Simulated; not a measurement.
Ba4Nb: results and run times by method

The system is a crystal of composition Ba4Nb. A run at the r²SCAN level (5 atoms, 8×8×8 k mesh) needed 4.2 min, on 1 thread of an Intel Xeon Platinum 8259CL (Cascade Lake). Every run below took under five minutes.

Cell: 5 atoms, space group I4/mmm, edges of 7.674 Å, angles of 130.7°, 130.7° and 72.2°, 50.74 Å³ per atom. Single points with forces, stress and populations, run with an electronic-structure code. Settings: an 8×8×8 k mesh; spin-polarised. Each run used 1 thread of an Intel Xeon Platinum 8259CL (Cascade Lake).

Method  Basis        Gap (eV)  Pressure (GPa)  Largest force (eV/Å)  Net moment (μB)  Wall time  Notes
PBE     PAW, 420 eV  none      0.0             0.001                 0.95             4.3 min    started from an earlier run; also bands on a path, DOS, Bader charges and fields on a grid
r²SCAN  PAW, 500 eV  none      0.4             0.192                 0.55             4.2 min

No cost ratio is given, since the runs differ in settings.

The r²SCAN run was launched with:
    dft run input.yaml --threads 1 --pin off --max-ram 2560MiB --backend cpu --events-out ev --progress --plain --runs-dir out

Times are wall-clock times, each measured once on a shared host, where other jobs can slow it. The times of the program are those of a development build of December 2026. With spin, its times can include a search for a lower state. Some runs may not have reached the lowest state. Results belong to these settings; their convergence is not shown here.
